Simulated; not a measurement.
SnSiH5OCl at 8 levels of theory: results, times and hardware

SnSiH5OCl (SMILES Cl[SiH2][O][SnH3]) has 9 atoms, and is taken here as neutral and with spin multiplicity 1. A run at the CCSD(T)/def2-TZVPP level (235 basis functions) took 4.1 min, on 4 threads of an Arm Neoverse N1. Every run below took under five minutes.

Neighbour distances include: Sn–O 1.98 Å, Si–Cl 2.07 Å, Si–O 1.61 Å, Sn–H 1.70 Å. Single points, computed with an electronic-structure code. Settings: core potential. Each one ran with 4 threads of an Arm Neoverse N1.

Method     Basis                       Energy (hartree)  Correlation energy (hartree)  HOMO–LUMO gap (eV)  Dipole (D)  Wall time  Notes
PBE-D4     def2-TZVPP (235 functions)  −1041.94565       –                             5.36                2.07        4.1 s      also forces
r²SCAN-D4  def2-TZVPP (235 functions)  −1042.36309       –                             6.08                2.13        8.5 s      also forces
PBE0-D4    def2-TZVPP (235 functions)  −1042.02664       –                             7.56                –           5.5 s
ωB97M-V    def2-TZVPP (235 functions)  −1042.25111       –                             11.33               2.16        20 s       also forces
ωB97X-V    def2-TZVPP (235 functions)  −1042.22025       –                             11.83               –           14 s
B2PLYP     def2-TZVPP (235 functions)  −1041.86399       –                             –                   –           9.0 s      15 frozen orbitals
MP2        def2-QZVPP (429 functions)  −1040.89199       −1.14157                      –                   –           27 s       15 frozen orbitals
CCSD(T)    def2-TZVPP (235 functions)  −1040.67133       −0.94951                      –                   –           4.1 min    15 frozen orbitals

On like hardware and at like settings, r²SCAN-D4/def2-TZVPP took about 2.1 times as long as PBE-D4/def2-TZVPP, and ωB97M-V/def2-TZVPP about 4.8 times. No ratio to PBE-D4/def2-TZVPP is drawn for the other higher levels, since the runs differ in settings.

The CCSD(T)/def2-TZVPP run was launched with:
    dft run in.yaml --threads 4 --pin off --events-out ev --progress --plain --max-ram 10444MiB

Times are wall-clock times, each measured once on a host shared with other jobs, which makes it rough. The times of the program are those of a development build of December 2026. Unless noted, its times include a search for a lower state from other starts. The results hold for the settings shown, and need not be converged.
